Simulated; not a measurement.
# C2HKS: results and run times by method

C2HKS has 5 atoms, and is taken here as neutral and with spin multiplicity 1. A run at the r²SCAN-D4/def2-SVP level (75 basis functions) needed 2.0 s, on 1 thread of an Arm Neoverse V2. Every run below took under ten seconds.

Neighbour distances include: K–S 2.88 Å, K–C 2.53 to 3.47 Å, C–S 1.81 to 2.02 Å, C–C 1.28 Å. Single points, computed with an electronic-structure code. Hardware for each run: 1 thread of an Arm Neoverse V2.

| Method | Basis | Energy (hartree) | Wall time | Notes |
| --- | --- | --- | --- | --- |
| r²SCAN-D4 | def2-SVP (75 functions) | −1074.48051 | 2.0 s | no search from other starts |
| HF | STO-3G (33 functions) | −1061.51368 | 0.16 s |  |

No cost ratio is given, since the runs differ in settings.

The r²SCAN-D4/def2-SVP run was launched with `dft run input.yaml --threads 1 --pin off --max-ram 2610MiB --events-out events.jsonl --progress --plain --runs-dir runs`.

Times are wall-clock times, each measured once on a host shared with other jobs, which makes it rough. The program was a development build of December 2026, and later builds may differ in speed. Unless noted, its times include a search for a lower state from other starts. Results belong to these settings; their convergence is not shown here.
